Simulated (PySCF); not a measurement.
How long does PBE0 take for C7H9P?

C7H9P (SMILES C=Cc1c[pH]cc1C) has 17 atoms, and is taken here as neutral and with spin multiplicity 1. An NMR calculation at the PBE0/pcSseg-1 level (188 basis functions) finished in 25 s in PySCF, on 1 thread of an Arm Neoverse V2. Every run below took under a minute.

Neighbour distances: C–P 1.79 to 1.80 Å, C–C 1.33 to 1.49 Å, P–H 1.40 Å, C–H 1.08 to 1.09 Å. NMR calculations with field gradients, computed with PySCF 2.14.0 (with in-house routines). Settings: density fitting. Each run used 1 thread of an Arm Neoverse V2.

Method  Basis                     Mean C shielding (ppm)  Mean H shielding (ppm)  HOMO–LUMO gap (eV)  Wall time  Notes
BLYP    pcSseg-1 (188 functions)  56.3                    26.95                   3.00                36 s       also a triplet excitation
PBE0    pcSseg-1 (188 functions)  63.8                    26.73                   4.82                25 s       also a triplet excitation
ωB97X   6-311G** (206 functions)  70.1                    27.06                   9.09                37 s       continuum solvent, acetonitrile

No ratio to BLYP/pcSseg-1 is drawn for PBE0/pcSseg-1 or ωB97X/6-311G**, since the runs differ in settings.

Times are wall-clock times, each measured once on a shared host, where other jobs can slow it. Results belong to these settings; their convergence is not shown here.
